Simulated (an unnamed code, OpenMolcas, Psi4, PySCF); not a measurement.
# What PBE and CCSD(T) cost for SiF4

SiF4 has 5 atoms, and is taken here with a charge of +1 and with spin multiplicity 2. A run at the CCSD(T)/def2-SVP level (74 basis functions) needed 28 s in the unnamed code, on 1 thread of an Arm Neoverse V2.

Neighbour distances: Si–F 1.55 to 1.68 Å. Single points, run with the unnamed code. Settings: def2-SVP (74 functions); unrestricted. Hardware for each run: 1 thread of an Arm Neoverse V2.

| Method | Energy (hartree) | Correlation energy (hartree) | Wall time | Notes |
| --- | --- | --- | --- | --- |
| PBE | −687.65287 | – | 13 s |  |
| SVWN5 | −684.50268 | – | 6.3 s |  |
| r²SCAN | −687.97830 | – | 24 s |  |
| HF | −685.97255 | – | 4.8 s |  |
| B3LYP | −688.17250 | – | 4.2 s |  |
| PBE0-D4 | −687.65907 | – | 4.2 s |  |
| ωB97M-V | −688.04554 | – | 19 s |  |
| B2PLYP | −687.74642 | – | 5.7 s | 9 frozen orbitals |
| MP2 | −686.77568 | −0.80313 | 4.8 s | 9 frozen orbitals |
| RPA@PBE | −687.13508 | −1.23313 | 23 s | 9 frozen orbitals |
| CCSD(T) | −686.81759 | −0.84504 | 28 s | 9 frozen orbitals |

No ratio to PBE is drawn for the higher levels, because of different settings or searches for a lower state. MP2 gives 95 % of the correlation energy of CCSD(T). The T1 diagnostic reaches 0.048, so coupled cluster is less dependable here than usual.

Another geometry was used too. Neighbour distances: Si–F 1.56 Å. Single points, computed with Psi4 1.11. Settings: 6-311+G** (118 functions); unrestricted.

| Method | Energy (hartree) | Correlation energy (hartree) | Hardware | Notes |
| --- | --- | --- | --- | --- |
| PBE | −688.18603 | – | 1 thread, AMD EPYC 9R45 (Zen 5) | also forces |
| M06-L | −688.63573 | – | 1 thread, Intel Xeon 6975P-C (Granite Rapids) |  |
| B3LYP | −688.69775 | – | 1 thread, Intel Xeon 6975P-C (Granite Rapids) |  |
| DSD-PBEP86 | −687.76850 | – | 1 thread, Intel Xeon 6975P-C (Granite Rapids) | 9 frozen orbitals; density fitting for correlation |
| MP2 | −687.36837 | −0.89813 | 1 thread, Intel Xeon Platinum 8488C (Sapphire Rapids) | 9 frozen orbitals |
| MP3 | −687.35422 | −0.88398 | 1 thread, Intel Xeon 6975P-C (Granite Rapids) | 9 frozen orbitals |

The geometry is the same as just above. Single points, run with PySCF 2.14.0. Settings: 6-311+G** (118 functions); unrestricted.

| Method | Energy (hartree) | Hardware | Notes |
| --- | --- | --- | --- |
| PBE | −688.18603 | 1 thread, Arm Neoverse N1 |  |
| r²SCAN | −688.51347 | 1 thread, Arm Neoverse N1 |  |
| PBE0 | −688.17147 | 1 thread, Arm Neoverse N1 |  |
| B2PLYP | −688.28337 | 1 thread, Arm Neoverse V1 | 9 frozen orbitals |

The geometry is the same as just above. Single points, run with OpenMolcas 26.06. Settings: 6-311+G** (118 functions); unrestricted. Hardware for each run: 1 thread of an Arm Neoverse V1.

| Method | Energy (hartree) |
| --- | --- |
| PBE | −688.18603 |
| r²SCAN | −688.51348 |
| HF | −686.47025 |
| PBE0 | −688.17147 |

The CCSD(T)/def2-SVP run was launched with `dft run job.yaml --threads 1 --pin off --max-ram 3480MiB --events-out events.jsonl --progress --plain --runs-dir runs`.

Times are wall-clock times, each measured once on a shared host, where other jobs can slow it. The times of the unnamed code are those of a development build of December 2026. Unless noted, its times include a search for a lower state from other starts. The results hold for the settings shown, and need not be converged.
